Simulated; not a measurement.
The cost of calculations on PbSbO2Br

The system is a crystal of composition PbSbO2Br. A relaxation of cell and atoms at the r²SCAN level (10 atoms, 4×4×4 k mesh) took 1.7 min, on 2 threads of an Arm Neoverse V2. Every run below took under five minutes.

Starting cell: 10 atoms, space group Cmcm, edges of 7.074, 7.074 and 5.570 Å, angles of 90°, 90° and 132°, 20.72 Å³ per atom. Relaxations of cell and atoms, run with an electronic-structure code. Settings: no spin polarisation.

Method  Basis        k mesh  Relaxed volume (Å³/atom)  Gap (eV)  Wall time  Hardware
PBE     PAW, 420 eV  6×6×6   20.92                     1.97      86 s       1 thread, AMD EPYC 9R45 (Zen 5)
r²SCAN  PAW, 500 eV  4×4×4   20.16                     2.37      1.7 min    2 threads, Arm Neoverse V2

No ratio is drawn from the two times, since the runs differ in hardware and settings.

The r²SCAN run was launched with:
    dft run input.yaml --threads 2 --pin off --max-ram 5120MiB --backend cpu --events-out ev --progress --plain --runs-dir out

Times are wall-clock times, each measured once on a host shared with other jobs, which makes it rough. The times of the program are those of a development build of December 2026. Gaps are read on the k mesh, which can miss the band edges. The results hold for the settings shown, and need not be converged.
